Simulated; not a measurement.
# CH5AlB2: results and run times by method

CH5AlB2 has 9 atoms, and is taken here as neutral and with spin multiplicity 1. A run at the CCSD(T)/def2-TZVPP level (205 basis functions) needed 41 s, on 2 threads of an Intel Xeon Platinum 8259CL (Cascade Lake). Every run below took under a minute.

Neighbour distances include: Al–C 1.98 Å, Al–B 2.44 Å, B–C 1.36 to 1.50 Å, Al–H 1.58 to 1.59 Å. Single points, run with an electronic-structure code. Settings: def2-TZVPP (205 functions). Each one ran with 2 threads of an Intel Xeon Platinum 8259CL (Cascade Lake).
- PBE-D4: 3.3 s; energy −332.93023 hartree
- r²SCAN-D4: 5.5 s; energy −333.12387 hartree
- B3LYP-D4: 4.2 s; energy −333.26378 hartree
- PBE0-D4: 4.2 s; energy −332.97330 hartree, HOMO–LUMO gap 5.71 eV
- ωB97M-V: 10 s; energy −333.14331 hartree
- CCSD(T) (8 frozen orbitals): 41 s; energy −332.54319 hartree, correlation energy −0.49873 hartree

On like hardware and at like settings, r²SCAN-D4 took about 1.7 times as long as PBE-D4, ωB97M-V about 3.0 times and CCSD(T) about 12 times.

The CCSD(T) run was launched with `dft run in.yaml --threads 2 --pin off --events-out ev --progress --plain --max-ram 4352MiB`.

Each time is the wall time of a single run on a host shared with other jobs, which makes it rough. The times of the program are those of a development build of December 2026. Unless noted, its times include a search for a lower state from other starts. The results hold for the settings shown, and need not be converged.
